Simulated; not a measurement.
# SnGeH4Cl2: results and run times by method

SnGeH4Cl2 (SMILES [Cl][SnH]([Cl])[GeH3]) has 8 atoms, and is taken here as neutral and with spin multiplicity 1. A run at the CCSD(T)/def2-TZVPP level (238 basis functions) needed 56 s, on 4 threads of an Intel Xeon 6975P-C (Granite Rapids). Every run below took under a minute.

Neighbour distances: Sn–Ge 2.60 Å, Sn–Cl 2.33 Å, Sn–H 1.70 Å, Ge–H 1.53 Å. Single points, computed with an electronic-structure code. Settings: core potential. Each one ran with 4 threads of an Intel Xeon 6975P-C (Granite Rapids).

| Method | Basis | Energy (hartree) | Correlation energy (hartree) | HOMO–LUMO gap (eV) | Dipole (D) | Wall time | Notes |
| --- | --- | --- | --- | --- | --- | --- | --- |
| BLYP-D4 | def2-TZVPP (238 functions) | −3214.23310 | – | 4.60 | – | 1.2 s |  |
| revPBE-D4 | def2-TZVPP (238 functions) | −3213.96424 | – | 4.75 | – | 1.2 s |  |
| B97M-V | def2-TZVPP (238 functions) | −3213.61323 | – | 5.41 | – | 4.2 s |  |
| r²SCAN-D4 | def2-TZVPP (238 functions) | −3214.24662 | – | 5.25 | 3.41 | 2.8 s | also forces |
| HSE06-D4 | def2-TZVPP (238 functions) | −3213.66218 | – | 6.01 | – | 2.6 s |  |
| LC-ωPBE | def2-TZVPP (238 functions) | −3213.74609 | – | 11.46 | – | 2.4 s |  |
| PBE0-D4 | def2-TZVPP (238 functions) | −3213.67944 | – | 6.77 | – | 2.1 s |  |
| PBE-QIDH | def2-TZVPP (238 functions) | −3212.98313 | – | – | – | 3.6 s | 23 frozen orbitals |
| MP2 | def2-QZVPP (431 functions) | −3211.72316 | −1.47798 | – | – | 13 s | 23 frozen orbitals |
| RPA@PBE | def2-TZVPP (238 functions) | −3211.61018 | −1.51105 | – | – | 3.2 s | 23 frozen orbitals |
| CCSD(T) | def2-TZVPP (238 functions) | −3211.21214 | −1.03747 | – | – | 56 s | 23 frozen orbitals |

With matching settings and hardware, PBE-QIDH/def2-TZVPP took about 3.0 times as long as BLYP-D4/def2-TZVPP, RPA@PBE/def2-TZVPP about 2.7 times and CCSD(T)/def2-TZVPP about 46 times. No ratio to BLYP-D4/def2-TZVPP is drawn for r²SCAN-D4/def2-TZVPP or MP2/def2-QZVPP, since the runs differ in settings.

The CCSD(T)/def2-TZVPP run was launched with `dft run in.yaml --threads 4 --pin off --events-out ev --progress --plain --max-ram 10444MiB`.

Each time is the wall time of a single run on a shared host, where other jobs can slow it. The times of the program are those of a development build of December 2026. Unless noted, its times include a search for a lower state from other starts. Results belong to these settings; their convergence is not shown here.
